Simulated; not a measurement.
The cost of calculations on Li5Al2

Li5Al2 has 7 atoms, and is taken here with a charge of +1 and with spin multiplicity 3, which need not be its ground state. A run at the PBE0-D4/def2-TZVP level (144 basis functions) took 3.2 s, on 4 threads of an Intel Xeon Platinum 8488C (Sapphire Rapids).

Neighbour distances: Al–Al 2.60 Å, Li–Al 2.61 to 2.98 Å, Li–Li 3.15 Å. Single points, computed with an electronic-structure code. Settings: def2-TZVP (144 functions); unrestricted; no search from other starts. Each one ran with 4 threads of an Intel Xeon Platinum 8488C (Sapphire Rapids).

Method     Energy (hartree)  Wall time  Notes
PBE-D4     −521.93013        1.8 s      started from an earlier run
r²SCAN-D4  −522.22772        8.0 s      started from an earlier run
PBE0-D4    −521.98916        3.2 s

No ratio to PBE-D4 is drawn for r²SCAN-D4 or PBE0-D4, because of different settings or a start from an earlier run.

The PBE0-D4 run was launched with:
    dft run in.yaml --threads 4 --pin off --events-out ev --progress --plain --max-ram 3916MiB

Each time is the wall time of a single run on a host shared with other jobs, which makes it rough. The program was a development build of December 2026, and later builds may differ in speed. The results hold for the settings shown, and need not be converged.
